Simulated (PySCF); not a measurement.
# C6H11Cl: results and run times by method

C6H11Cl (SMILES C=CC(C)CCCl) has 18 atoms, and is taken here as neutral and with spin multiplicity 1. A run at the M06-2X/ma-def2-SVP level (185 basis functions) needed 57 s in PySCF, on 1 thread of an Intel Xeon at 2.5 GHz. Every run below took under a minute.

Neighbour distances: C–Cl 1.79 Å, C–C 1.32 to 1.53 Å, C–H 1.08 to 1.10 Å. Single points, run with PySCF 2.14.0 (with in-house routines). Settings: density fitting. Each run used 1 thread of an Intel Xeon at 2.5 GHz.

| Method | Basis | Energy (hartree) | HOMO–LUMO gap (eV) | Dipole (D) | Wall time | Notes |
| --- | --- | --- | --- | --- | --- | --- |
| TPSS-D3(BJ) | def2-SV(P) (124 functions) | −695.19300 | 5.96 | 2.17 | 40 s | continuum solvent, benzonitrile |
| M06-2X | ma-def2-SVP (185 functions) | −694.99964 | 9.32 | 2.50 | 57 s | continuum solvent, dichloromethane |

No ratio is drawn from the two times, since the runs differ in settings.

Times are wall-clock times, each measured once on a shared host, where other jobs can slow it. The results hold for the settings shown, and need not be converged.
